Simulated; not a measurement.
# How long does PBE0 take for CH7N3W?

CH7N3W has 12 atoms, and is taken here as neutral and with spin multiplicity 3, which need not be its ground state. A run at the PBE0-D4/def2-TZVP level (206 basis functions) took 19 s, on 4 threads of an Arm Neoverse V1.

Neighbour distances: W–N 1.96 Å, W–C 1.74 Å, N–H 1.01 to 1.02 Å, C–H 1.09 Å. Single points, computed with an electronic-structure code. Settings: def2-TZVP (206 functions); unrestricted; no search from other starts; core potential. Each run used 4 threads of an Arm Neoverse V1.

| Method | Energy (hartree) | Wall time | Notes |
| --- | --- | --- | --- |
| PBE-D4 | −273.47094 | 10 s | started from an earlier run |
| r²SCAN-D4 | −273.59677 | 52 s | started from an earlier run |
| PBE0-D4 | −273.42281 | 19 s |  |

No ratio to PBE-D4 is drawn for r²SCAN-D4 or PBE0-D4, because of different settings or a start from an earlier run.

The PBE0-D4 run was launched with `dft run in.yaml --threads 4 --pin off --events-out ev --progress --plain --max-ram 4787MiB`.

Each time is the wall time of a single run on a host shared with other jobs, which makes it rough. The program was a development build of December 2026, and later builds may differ in speed. Results belong to these settings; their convergence is not shown here.
